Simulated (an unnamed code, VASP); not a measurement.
# What r²SCAN cost for PtSb2N4

The system is a periodic cell of composition PtSb2N4. A relaxation of cell and atoms at the r²SCAN+rVV10 level (7 atoms, 6×6×8 k mesh) took 79 s in the unnamed code, on 4 threads of an Arm Neoverse V1.

Starting cell: 7 atoms, edges of 6.197, 6.197 and 3.202 Å, angles of 104.8°, 104.8° and 51.4°, 13.16 Å³ per atom. Relaxation of cell and atoms, computed with the unnamed code. Further output: fields on a grid. Settings: plane waves to 500 eV with PAW; a 6×6×8 k mesh; no spin polarisation. r²SCAN+rVV10 took 79 s on 4 threads of an Arm Neoverse V1. Result: relaxed volume 13.08 Å³/atom, no gap.

The cell is the same as at the start above. Single point with forces, stress and fields on a grid, run with VASP 6.6.1. Settings: plane waves to 600 eV with PAW (N, Pt, Sb); a 4×4×6 k mesh; no spin polarisation; PBEsol. Result: no gap, pressure −0.1 GPa, largest force 0.023 eV/Å.

The r²SCAN+rVV10 run was launched with `dft run input.yaml --threads 4 --pin off --max-ram 4608MiB --backend cpu --events-out ev --progress --plain --runs-dir out`.

Times are wall-clock times, each measured once on a shared host, where other jobs can slow it. The times of the unnamed code are those of a development build of December 2026. Results belong to these settings; their convergence is not shown here.
